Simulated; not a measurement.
The cost of calculations on C2H5BClNSi

C2H5BClNSi (SMILES NB1C([SiH3])=C1Cl) has 11 atoms, and is taken here as neutral and with spin multiplicity 1. A run at the CCSD(T)/def2-TZVPP level (278 basis functions) took 6.4 min, on 4 threads of an Arm Neoverse N1.

Neighbour distances include: C–Cl 1.70 Å, Si–C 1.85 Å, B–N 1.39 Å, C–C 1.34 Å. Single points, computed with an electronic-structure code. Hardware for each run: 4 threads of an Arm Neoverse N1.

Method        Basis                       Energy (hartree)  Correlation energy (hartree)  HOMO–LUMO gap (eV)  Dipole (D)  Wall time  Notes
LDA           def2-TZVPP (278 functions)  −904.49147        –                             4.49                –           2.4 s
revPBE-D4     def2-TZVPP (278 functions)  −908.43136        –                             4.60                –           3.9 s
B97M-V        def2-TZVPP (278 functions)  −908.40861        –                             5.14                –           17 s
r²SCAN-D4     def2-TZVPP (278 functions)  −908.44390        –                             4.99                2.37        11 s       also forces
CAM-B3LYP-D4  def2-TZVPP (278 functions)  −908.53354        –                             9.31                –           8.0 s
HSE06-D4      def2-TZVPP (278 functions)  −908.10994        –                             6.01                –           7.5 s
PBE0-D4       def2-TZVPP (278 functions)  −908.13382        –                             6.79                –           7.0 s
B2PLYP        def2-TZVPP (278 functions)  −908.20273        –                             –                   –           13 s       14 frozen orbitals
MP2           def2-QZVPP (518 functions)  −907.30741        −0.98591                      –                   –           49 s       14 frozen orbitals
RPA@PBE       def2-TZVPP (278 functions)  −907.74718        −1.52150                      –                   –           13 s       14 frozen orbitals
CCSD(T)       def2-TZVPP (278 functions)  −907.30410        −1.01105                      –                   –           6.4 min    14 frozen orbitals

On like hardware and at like settings, B2PLYP/def2-TZVPP took about 5.2 times as long as LDA/def2-TZVPP, RPA@PBE/def2-TZVPP about 5.2 times and CCSD(T)/def2-TZVPP about 160 times. No ratio to LDA/def2-TZVPP is drawn for r²SCAN-D4/def2-TZVPP or MP2/def2-QZVPP, since the runs differ in settings.

The CCSD(T)/def2-TZVPP run was launched with:
    dft run in.yaml --threads 4 --pin off --events-out ev --progress --plain --max-ram 10444MiB

Each time is the wall time of a single run on a host shared with other jobs, which makes it rough. The program was a development build of December 2026, and later builds may differ in speed. Unless noted, its times include a search for a lower state from other starts. The results hold for the settings shown, and need not be converged.
